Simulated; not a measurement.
# C3H9ITi: results and run times by method

C3H9ITi has 14 atoms, and is taken here as neutral and with spin multiplicity 3, which need not be its ground state. A run at the PBE0-D4/def2-TZVP level (242 basis functions) needed 2.8 min, on 4 threads of an Intel Xeon at 2.5 GHz.

Neighbour distances: Ti–I 2.59 Å, Ti–C 2.05 Å, C–H 1.11 Å. Single points, computed with an electronic-structure code. Settings: def2-TZVP (242 functions); unrestricted; no search from other starts; core potential. Each one ran with 4 threads of an Intel Xeon at 2.5 GHz.

| Method | Energy (hartree) | Wall time | Notes |
| --- | --- | --- | --- |
| PBE-D4 | −1266.49248 | 32 s | started from an earlier run |
| RPBE-D4 | −1266.94454 | 32 s |  |
| r²SCAN-D4 | −1266.90211 | 65 s | started from an earlier run |
| PBE0-D4 | −1266.54630 | 2.8 min |  |

On like hardware and at like settings, PBE0-D4 took about 5.4 times as long as RPBE-D4. No ratio to RPBE-D4 is drawn for r²SCAN-D4, since the runs differ in settings.

The PBE0-D4 run was launched with `dft run in.yaml --threads 4 --pin off --events-out ev --progress --plain --max-ram 4787MiB`.

Each time is the wall time of a single run on a host shared with other jobs, which makes it rough. The times of the program are those of a development build of December 2026. Results belong to these settings; their convergence is not shown here.
